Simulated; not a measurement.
# C11H14FN3: results and run times by method

C11H14FN3 has 29 atoms, and is taken here with a charge of −1 and with spin multiplicity 2. A run at the PBE0-D4/def2-SVP level (280 basis functions) finished in 25 s, on 4 threads of an Arm Neoverse V2. Every run below took under a minute.

Neighbour distances: C–F 1.34 Å, C–N 1.17 to 1.46 Å, C–C 1.38 to 1.44 Å, C–H 1.09 to 1.11 Å. Single points, run with an electronic-structure code. Settings: def2-SVP (280 functions); unrestricted; no search from other starts. Hardware for each run: 4 threads of an Arm Neoverse V2.

| Method | Energy (hartree) | Wall time | Notes |
| --- | --- | --- | --- |
| PBE-D4 | −690.32992 | 13 s | started from an earlier run |
| PBE0-D4 | −690.37942 | 25 s |  |

No ratio is drawn from the two times, since the runs differ in settings. The highest filled level lies above zero in at least one run, where the extra charge is then held only by the finite basis.

The PBE0-D4 run was launched with `dft run in.yaml --threads 4 --pin off --events-out ev --progress --plain --max-ram 6963MiB`.

Times are wall-clock times, each measured once on a host shared with other jobs, which makes it rough. The times of the program are those of a development build of December 2026. Results belong to these settings; their convergence is not shown here.
